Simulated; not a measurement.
# How long does HSE06 take for Ba8BeZr8O24?

The system is a supercell of composition Ba8BeZr8O24. A run at the HSE06 level (41 atoms, 1×1×1 shifted k mesh) finished in 13 s, on one NVIDIA GB300 GPU and 8 threads of an Arm Neoverse V2. Every run below took under a minute.

Cell: 41 atoms, edges of 8.362 Å, angles of 90°, 14.26 Å³ per atom. Single point with forces, populations and analysis of states, run with an electronic-structure code. Settings: plane waves to 420 eV with PAW; a 1×1×1 shifted k mesh; no spin polarisation; symmetry off. HSE06 took 13 s on one NVIDIA GB300 GPU and 8 threads of an Arm Neoverse V2. Result: gap 1.87 eV, largest force 0.334 eV/Å.

Starting cell: 41 atoms, edges of 8.362 Å, angles of 90°, 14.26 Å³ per atom. Its atoms' positions may differ from those above. Relaxation of the atoms, run with an electronic-structure code. Further output: populations. Settings: plane waves to 420 eV with PAW; a 1×1×1 shifted k mesh; no spin polarisation; symmetry off. PBEsol took 38 s on 7 threads of an Arm Neoverse V2. Result: gap 0.18 eV.

The HSE06 run was launched with `dft run in.yaml --threads 8 --pin off --max-ram 118750MiB --runs-dir r --events-out ev --progress --plain --backend cuda --devices 0,`.

Times are wall-clock times, each measured once on a host shared with other jobs, which makes it rough. Other jobs may have used the GPU too. The times of the program are those of a development build of December 2026. Gaps lie between the cell's highest filled and lowest empty level on the k mesh. The 1×1×1 mesh is coarse, and a denser one would cost more. The results hold for the settings shown, and need not be converged.
